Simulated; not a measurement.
# Timings for Si2H2F: PBE, CCSD(T) and more

Si2H2F has 5 atoms, and is taken here as neutral and with spin multiplicity 2. A run at the CCSD(T)/def2-TZVPP level (143 basis functions) needed 45 s, on 2 threads of an Arm Neoverse V2.

Neighbour distances: Si–Si 2.14 Å, Si–H 1.68 Å, F–H 0.94 Å. No bond of normal length joins HF and Si2H, which come within 2.59 Å. Single points, run with an electronic-structure code. Settings: def2-TZVPP (143 functions); unrestricted. Each run used 2 threads of an Arm Neoverse V2.

| Method | Energy (hartree) | Correlation energy (hartree) | Wall time | Notes |
| --- | --- | --- | --- | --- |
| PBE-D4 | −679.60287 | – | 3.1 s |  |
| r²SCAN-D4 | −679.88567 | – | 8.5 s |  |
| B3LYP-D4 | −680.02979 | – | 6.0 s |  |
| PBE0-D4 | −679.64654 | – | 7.5 s |  |
| ωB97M-V | −679.91059 | – | 22 s |  |
| CCSD(T) | −678.93701 | −0.52626 | 45 s | 11 frozen orbitals |

No ratio to PBE-D4 is drawn for the higher levels, because of different settings or searches for a lower state. The T1 diagnostic reaches 0.081, so coupled cluster is less dependable here than usual.

The CCSD(T) run was launched with `dft run in.yaml --threads 2 --pin off --events-out ev --progress --plain --max-ram 4352MiB`.

Times are wall-clock times, each measured once on a shared host, where other jobs can slow it. The times of the program are those of a development build of December 2026. Unless noted, its times include a search for a lower state from other starts. Results belong to these settings; their convergence is not shown here.
